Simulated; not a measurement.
The cost of calculations on C7H7OS

C7H7OS (SMILES CC#CC[c+]1occs1) has 16 atoms, and is taken here with a charge of +1 and with spin multiplicity 1. A run at the r²SCAN-D4/def2-SVP level (165 basis functions) finished in 2.8 s, on 4 threads of an Arm Neoverse V1.

Neighbour distances: C–S 1.71 to 1.73 Å, C–O 1.30 to 1.34 Å, C–C 1.20 to 1.48 Å, C–H 1.07 to 1.09 Å. Single points, computed with an electronic-structure code. Each one ran with 4 threads of an Arm Neoverse V1.

Method     Basis                     Energy (hartree)  Wall time  Notes
r²SCAN-D4  def2-SVP (165 functions)  −743.41932        2.8 s      no search from other starts
HF         STO-3G (56 functions)     −732.67902        0.28 s

No cost ratio is given, since the runs differ in settings.

The r²SCAN-D4/def2-SVP run was launched with:
    dft run input.yaml --threads 4 --pin off --max-ram 7830MiB --events-out events.jsonl --progress --plain --runs-dir runs

Times are wall-clock times, each measured once on a host shared with other jobs, which makes it rough. The times of the program are those of a development build of December 2026. Unless noted, its times include a search for a lower state from other starts. Results belong to these settings; their convergence is not shown here.
